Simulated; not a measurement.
How long does CCSD(T) take for C5H7NS2?

C5H7NS2 (SMILES CCSc1cscn1) has 15 atoms, and is taken here as neutral and with spin multiplicity 1. A run at the CCSD(T)/def2-SVP level (155 basis functions) needed 44 s, on 4 threads of an Arm Neoverse V1.

Neighbour distances: C–S 1.73 to 1.83 Å, C–N 1.30 to 1.37 Å, C–C 1.38 to 1.52 Å, C–H 1.09 to 1.10 Å. Single points, run with an electronic-structure code. Each one ran with 4 threads of an Arm Neoverse V1.

Method   Basis                       Energy (hartree)  Correlation energy (hartree)  Wall time  Notes
MP2      def2-TZVPP (368 functions)  −1044.39175       −1.37427                      14 s       16 frozen orbitals
CCSD(T)  def2-SVP (155 functions)    −1043.67318       −1.21387                      44 s       16 frozen orbitals

No cost ratio is given, since the runs differ in settings.

Another geometry was used too. Neighbour distances: C–S 1.72 to 1.83 Å, C–N 1.28 to 1.36 Å, C–C 1.37 to 1.52 Å, C–H 1.07 to 1.09 Å. Single point, run with an electronic-structure code. Settings: def2-SVP (155 functions); no search from other starts. r²SCAN-D4 took 2.5 s on 4 threads of an Arm Neoverse V1. Result: energy −1045.24373 hartree.

The CCSD(T)/def2-SVP run was launched with:
    dft run input.yaml --threads 4 --pin off --max-ram 7830MiB --events-out events.jsonl --progress --plain --runs-dir runs

Each time is the wall time of a single run on a host shared with other jobs, which makes it rough. The program was a development build of December 2026, and later builds may differ in speed. Unless noted, its times include a search for a lower state from other starts. Results belong to these settings; their convergence is not shown here.
